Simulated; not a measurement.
# The cost of calculations on Y32N32O

The system is a supercell of composition Y32N32O with a charge of +1 per cell. A run at the HSE06 level (65 atoms, 1×1×1 shifted k mesh) finished in 36 s, on one NVIDIA GB200 GPU and 8 threads of an Arm Neoverse V2.

Cell: 65 atoms, edges of 9.713 Å, angles of 90°, 14.10 Å³ per atom. Single points with forces, populations and analysis of states, run with an electronic-structure code. Settings: a 1×1×1 shifted k mesh; spin-polarised; symmetry off. Each one ran with one NVIDIA GB200 GPU and 8 threads of an Arm Neoverse V2.

| Method | Basis | Gap (eV) | Largest force (eV/Å) | Net moment (μB) | Wall time |
| --- | --- | --- | --- | --- | --- |
| r²SCAN | PAW, 500 eV | 0.10 | 0.157 | 1.00 | 7.1 s |
| HSE06 | PAW, 420 eV | 0.54 | 1.239 | 1.00 | 36 s |

No ratio is drawn from the two times, since the runs differ in settings.

Starting cell: 65 atoms, edges of 9.713 Å, angles of 90°, 14.10 Å³ per atom. Its atoms' positions may differ from those above. Relaxation of the atoms, computed with an electronic-structure code. Further output: populations and analysis of states. Settings: plane waves to 420 eV with PAW; a 1×1×1 shifted k mesh; spin-polarised; symmetry off. HSE06 took 95 s on one NVIDIA GB200 GPU and 8 threads of an Arm Neoverse V2. Result: gap 1.29 eV, net moment 3.00 μB.

At one k point in this cell, the results of HSE06 may be off.

The HSE06 (single point) run was launched with `dft run in.yaml --threads 8 --pin off --max-ram 118750MiB --runs-dir r --events-out ev --progress --plain --backend cuda --devices 0, --max-vram 170GiB`.

Each time is the wall time of a single run on a shared host, where other jobs can slow it. Other jobs may have used the GPU too. The program was a development build of December 2026, and later builds may differ in speed. With spin, its times can include a search for a lower state. Gaps lie between the cell's highest filled and lowest empty level on the k mesh. Results belong to these settings; their convergence is not shown here.
